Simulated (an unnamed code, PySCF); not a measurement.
# C4H6F4Si: results and run times by method

C4H6F4Si (SMILES CC(F)=CC(F)(F)[SiH2]F) has 15 atoms, and is taken here as neutral and with spin multiplicity 1. An NMR calculation at the PBE0/pcSseg-1 level (190 basis functions) finished in PySCF.

Neighbour distances include: Si–F 1.61 Å, Si–C 1.95 Å, C–F 1.36 to 1.38 Å, C–C 1.32 to 1.50 Å. Single points, run with the unnamed code. Each one ran with 4 threads of an Intel Xeon Platinum 8175M (Skylake).
- r²SCAN-D4 (def2-SVP, 160 functions; no search from other starts): 2.1 s; energy −844.12386 hartree
- HF (STO-3G, 55 functions): 0.36 s; energy −830.86028 hartree

No ratio is drawn from the two times, since the runs differ in settings.

Neighbour distances include: Si–F 1.61 Å, Si–C 1.95 Å, C–F 1.36 to 1.38 Å, C–C 1.32 to 1.50 Å. NMR calculation with field gradients and fields on a grid, computed with PySCF 2.14.0 (with in-house routines). Settings: pcSseg-1 (190 functions); density fitting; PBE0. Result: mean C shielding 77.2 ppm, mean H shielding 28.02 ppm, HOMO–LUMO gap 7.22 eV.

The r²SCAN-D4/def2-SVP run was launched with `dft run input.yaml --threads 4 --pin off --max-ram 7830MiB --events-out events.jsonl --progress --plain --runs-dir runs`.

Times are wall-clock times, each measured once on a shared host, where other jobs can slow it. The unnamed code was a development build of December 2026, and later builds may differ in speed. Unless noted, its times include a search for a lower state from other starts. The results hold for the settings shown, and need not be converged.
